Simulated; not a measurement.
# Timings for C3H9Si: r²SCAN, CCSD(T) and more

C3H9Si (SMILES CC[SiH]C) has 13 atoms, and is taken here as neutral and with spin multiplicity 2. A run at the CCSD(T)/def2-SVP level (105 basis functions) took 22 s, on 2 threads of an Arm Neoverse V2. Every run below took under a minute.

Neighbour distances: Si–C 1.89 to 1.90 Å, C–C 1.53 Å, Si–H 1.50 Å, C–H 1.10 Å. Single points, run with an electronic-structure code. Settings: unrestricted. Each run used 2 threads of an Arm Neoverse V2.
- PBE0 (def2-TZVPD, 235 functions; also forces): 10 s; energy −408.96932 hartree, dipole 0.94 D
- MP2 (def2-TZVPP, 261 functions; 8 frozen orbitals): 7.2 s; energy −408.44505 hartree, correlation energy −0.64195 hartree
- CCSD(T) (def2-SVP, 105 functions; 8 frozen orbitals): 22 s; energy −408.17256 hartree, correlation energy −0.60119 hartree

No ratio to PBE0/def2-TZVPD is drawn for MP2/def2-TZVPP or CCSD(T)/def2-SVP, since the runs differ in settings.

Another geometry was used too. Neighbour distances: Si–C 1.90 to 1.91 Å, C–C 1.53 Å, Si–H 1.47 Å, C–H 1.09 Å. Single point, computed with an electronic-structure code. Settings: def2-SVP (105 functions); unrestricted; no search from other starts. r²SCAN-D4 took 2.6 s on 2 threads of an Arm Neoverse V2. Result: energy −408.90584 hartree.

The CCSD(T)/def2-SVP run was launched with `dft run input.yaml --threads 2 --pin off --max-ram 4350MiB --events-out events.jsonl --progress --plain --runs-dir runs`.

Times are wall-clock times, each measured once on a shared host, where other jobs can slow it. The program was a development build of December 2026, and later builds may differ in speed. Unless noted, its times include a search for a lower state from other starts. The results hold for the settings shown, and need not be converged.
